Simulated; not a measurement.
# What PBE and r²SCAN cost for Hf5C3

The system is a crystal of composition Hf5C3. A run at the r²SCAN level (8 atoms, 12×12×12 k mesh) finished in 2.2 min, on 1 thread of an Intel Xeon 6975P-C (Granite Rapids). Every run below took under five minutes.

Cell: 8 atoms, space group R-3m, edges of 13.316 Å, angles of 14.2°, 15.56 Å³ per atom. Single points with forces and stress, run with an electronic-structure code. Settings: a 12×12×12 k mesh; no spin polarisation. Each one ran with 1 thread of an Intel Xeon 6975P-C (Granite Rapids).

| Method | Basis | Gap (eV) | Pressure (GPa) | Largest force (eV/Å) | Wall time | Notes |
| --- | --- | --- | --- | --- | --- | --- |
| PBE | PAW, 420 eV | none | 0.0 | 0.002 | 4.1 min | also bands on a path, DOS, Bader charges, populations and fields on a grid |
| r²SCAN | PAW, 500 eV | none | −1.6 | 0.152 | 2.2 min |  |

No ratio is drawn from the two times, since the runs differ in settings.

The r²SCAN run was launched with `dft run input.yaml --threads 1 --pin off --max-ram 2560MiB --backend cpu --events-out ev --progress --plain --runs-dir out`.

Each time is the wall time of a single run on a shared host, where other jobs can slow it. The times of the program are those of a development build of December 2026. The results hold for the settings shown, and need not be converged.
